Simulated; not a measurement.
# Mg2Zn: results and run times by method

The system is a crystal of composition Mg2Zn. A run at the r²SCAN level (6 atoms, 12×12×4 k mesh) needed 56 s, on 2 threads of an Arm Neoverse V1. Every run below took under a minute.

Cell: 6 atoms, space group P-6m2, edges of 3.093, 3.093 and 14.582 Å, angles of 90°, 90° and 120°, 20.13 Å³ per atom. Single points with forces, stress, Bader charges and fields on a grid, computed with an electronic-structure code. Settings: plane waves to 500 eV with PAW; a 12×12×4 k mesh; no spin polarisation. Each one ran with 2 threads of an Arm Neoverse V1.
- PBE: 47 s; no gap, pressure −0.2 GPa, largest force 0.068 eV/Å
- r²SCAN: 56 s; no gap, pressure −1.6 GPa, largest force 0.131 eV/Å

No cost ratio is given, since the runs differ in settings.

The r²SCAN run was launched with `dft run input.yaml --threads 2 --pin off --max-ram 4096MiB --backend cpu --events-out ev --progress --plain --runs-dir out`.

Each time is the wall time of a single run on a host shared with other jobs, which makes it rough. The times of the program are those of a development build of December 2026. Results belong to these settings; their convergence is not shown here.
